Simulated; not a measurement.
# The cost of calculations on C4H9BO2

C4H9BO2 (SMILES CB1OCCCO1) has 16 atoms, and is taken here as neutral and with spin multiplicity 1. A run at the CCSD(T)/def2-SVP level (143 basis functions) took 35 s, on 4 threads of an Arm Neoverse V1.

Neighbour distances include: C–O 1.42 Å, B–O 1.37 Å, C–C 1.52 Å, B–C 1.57 Å. Single points, computed with an electronic-structure code. Each one ran with 4 threads of an Arm Neoverse V1.
- MP2 (def2-TZVPP, 343 functions; 7 frozen orbitals): 9.6 s; energy −332.60746 hartree, correlation energy −1.24293 hartree
- CCSD(T) (def2-SVP, 143 functions; 7 frozen orbitals): 35 s; energy −332.08309 hartree, correlation energy −1.09632 hartree

No cost ratio is given, since the runs differ in settings.

Another geometry was used too. Neighbour distances include: C–O 1.41 Å, B–O 1.36 Å, C–C 1.53 Å, B–C 1.59 Å. Single point, computed with an electronic-structure code. Settings: def2-SVP (143 functions); no search from other starts. r²SCAN-D4 took 2.0 s on 4 threads of an Arm Neoverse V1. Result: energy −332.81080 hartree.

The CCSD(T)/def2-SVP run was launched with `dft run input.yaml --threads 4 --pin off --max-ram 7830MiB --events-out events.jsonl --progress --plain --runs-dir runs`.

Times are wall-clock times, each measured once on a shared host, where other jobs can slow it. The times of the program are those of a development build of December 2026. Unless noted, its times include a search for a lower state from other starts. Results belong to these settings; their convergence is not shown here.
